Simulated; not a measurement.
# What LC-ωPBE and r²SCAN cost for CH8AlBSi

CH8AlBSi has 12 atoms, and is taken here with a charge of +1 and with spin multiplicity 2. A run at the r²SCAN/ANO-RCC-VTZP level (240 basis functions) needed 1.8 min, on 2 threads of an AMD EPYC 7571. Every run below took under five minutes.

Neighbour distances include: Al–Si 2.47 Å, Al–B 2.12 Å, B–C 1.56 Å, Si–H 1.49 Å. Single points, run with an electronic-structure code. Hardware for each run: 2 threads of an AMD EPYC 7571.

| Method | Basis | Energy (hartree) | Wall time | Notes |
| --- | --- | --- | --- | --- |
| r²SCAN | ANO-RCC-VTZP (240 functions) | −600.33753 | 1.8 min | restricted open-shell |
| LC-ωPBE | 6-31G (60 functions) | −598.99168 | 8.5 s | unrestricted; also forces |

No cost ratio is given, since the runs differ in settings.

The r²SCAN/ANO-RCC-VTZP run was launched with `dft run in.yaml --threads 2 --pin off --events-out ev --progress --plain --max-ram 4352MiB`.

Each time is the wall time of a single run on a host shared with other jobs, which makes it rough. The program was a development build of December 2026, and later builds may differ in speed. Unless noted, its times include a search for a lower state from other starts. The results hold for the settings shown, and need not be converged.
